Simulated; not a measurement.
C2H3OS: results and run times by method

C2H3OS has 7 atoms, and is taken here with a charge of +1 and with spin multiplicity 1. A run at the CCSD(T)/def2-TZVPP level (177 basis functions) took 14 s, on 2 threads of an Arm Neoverse V2. Every run below took under a minute.

Neighbour distances: C–S 1.54 Å, C–O 1.14 Å, C–C 1.30 Å, S–H 1.36 to 1.38 Å. Single points, computed with an electronic-structure code. Settings: def2-TZVPP (177 functions). Each run used 2 threads of an Arm Neoverse V2.

Method     Energy (hartree)  Correlation energy (hartree)  HOMO–LUMO gap (eV)  Wall time  Notes
PBE-D4     −550.71554        –                             –                   1.4 s
r²SCAN-D4  −550.94424        –                             –                   2.6 s
B3LYP-D4   −551.07095        –                             –                   1.8 s
PBE0-D4    −550.73692        –                             6.40                1.8 s
ωB97M-V    −550.96073        –                             –                   6.0 s
CCSD(T)    −550.26307        −0.77356                      –                   14 s       8 frozen orbitals

With matching settings and hardware, r²SCAN-D4 took about 1.9 times as long as PBE-D4, ωB97M-V about 4.5 times and CCSD(T) about 10 times.

The CCSD(T) run was launched with:
    dft run in.yaml --threads 2 --pin off --events-out ev --progress --plain --max-ram 4352MiB

Times are wall-clock times, each measured once on a host shared with other jobs, which makes it rough. The program was a development build of December 2026, and later builds may differ in speed. Unless noted, its times include a search for a lower state from other starts. The results hold for the settings shown, and need not be converged.
